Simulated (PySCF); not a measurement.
# C7H11F: results and run times by method

C7H11F (SMILES CC#CCC(C)CF) has 19 atoms, and is taken here as neutral and with spin multiplicity 1. An NMR calculation at the PBE0/pcSseg-1 level (191 basis functions) needed 28 s in PySCF, on 1 thread of an Arm Neoverse V1. Every run below took under a minute.

Neighbour distances: C–F 1.38 Å, C–C 1.20 to 1.54 Å, C–H 1.09 to 1.10 Å. NMR calculations, run with PySCF 2.14.0 (with in-house routines). Settings: density fitting. Each run used 1 thread of an Arm Neoverse V1.

| Method | Basis | Mean C shielding (ppm) | Mean H shielding (ppm) | HOMO–LUMO gap (eV) | Wall time | Notes |
| --- | --- | --- | --- | --- | --- | --- |
| PBE0 | pcSseg-1 (191 functions) | 137.9 | 29.39 | 8.44 | 28 s | also field gradients |
| ωB97X-D | MINI (51 functions) | 185.1 | 28.73 | 13.08 | 5.1 s |  |

No cost ratio is given, since the runs differ in settings.

Each time is the wall time of a single run on a shared host, where other jobs can slow it. Results belong to these settings; their convergence is not shown here.
